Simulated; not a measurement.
PtTl2 at 2 levels of theory: results, times and hardware

The system is a crystal of composition PtTl2. A relaxation of cell and atoms at the r²SCAN level (6 atoms, 4×4×4 k mesh) took 68 s, on 1 thread of a virtual AMD Turin (Zen 5).

Starting cell: 6 atoms, space group P4_2/mnm, edges of 5.920, 5.920 and 3.813 Å, angles of 90°, 22.27 Å³ per atom. Relaxations of cell and atoms, run with an electronic-structure code. Settings: a 4×4×4 k mesh; no spin polarisation.

Method  Basis        Relaxed volume (Å³/atom)  Gap (eV)  Wall time  Hardware
PBE     PAW, 420 eV  29.43                     none      54 s       1 thread, Arm Neoverse V1
r²SCAN  PAW, 500 eV  28.30                     none      68 s       1 thread, virtual AMD Turin (Zen 5)

No ratio is drawn from the two times, since the runs differ in hardware and settings.

The r²SCAN run was launched with:
    dft run input.yaml --threads 1 --pin off --max-ram 3072MiB --backend cpu --events-out ev --progress --plain --runs-dir out

Each time is the wall time of a single run on a host shared with other jobs, which makes it rough. The times of the program are those of a development build of December 2026. The results hold for the settings shown, and need not be converged.
